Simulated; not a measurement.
# Al2H2Se: results and run times by method

Al2H2Se has 5 atoms, and is taken here as neutral and with spin multiplicity 1. A run at the CCSD(T)/def2-TZVPP level (160 basis functions) took 21 s, on 2 threads of an Arm Neoverse V2. Every run below took under a minute.

Neighbour distances: Al–Se 2.56 to 2.59 Å, Al–Al 2.63 Å, Se–H 1.51 Å, Al–H 1.62 Å. Single points, run with an electronic-structure code. Settings: def2-TZVPP (160 functions). Hardware for each run: 2 threads of an Arm Neoverse V2.

| Method | Energy (hartree) | Correlation energy (hartree) | HOMO–LUMO gap (eV) | Wall time | Notes |
| --- | --- | --- | --- | --- | --- |
| PBE-D4 | −2886.99723 | – | – | 1.7 s |  |
| r²SCAN-D4 | −2887.55093 | – | – | 3.8 s |  |
| B3LYP-D4 | −2887.70795 | – | – | 2.8 s |  |
| PBE0-D4 | −2887.11229 | – | 3.53 | 2.8 s |  |
| ωB97M-V | −2887.44851 | – | – | 9.5 s |  |
| CCSD(T) | −2885.30557 | −0.47100 | – | 21 s | 19 frozen orbitals |

With matching settings and hardware, r²SCAN-D4 took about 2.3 times as long as PBE-D4, ωB97M-V about 5.7 times and CCSD(T) about 12 times.

The CCSD(T) run was launched with `dft run in.yaml --threads 2 --pin off --events-out ev --progress --plain --max-ram 4352MiB`.

Times are wall-clock times, each measured once on a shared host, where other jobs can slow it. The times of the program are those of a development build of December 2026. Unless noted, its times include a search for a lower state from other starts. Results belong to these settings; their convergence is not shown here.
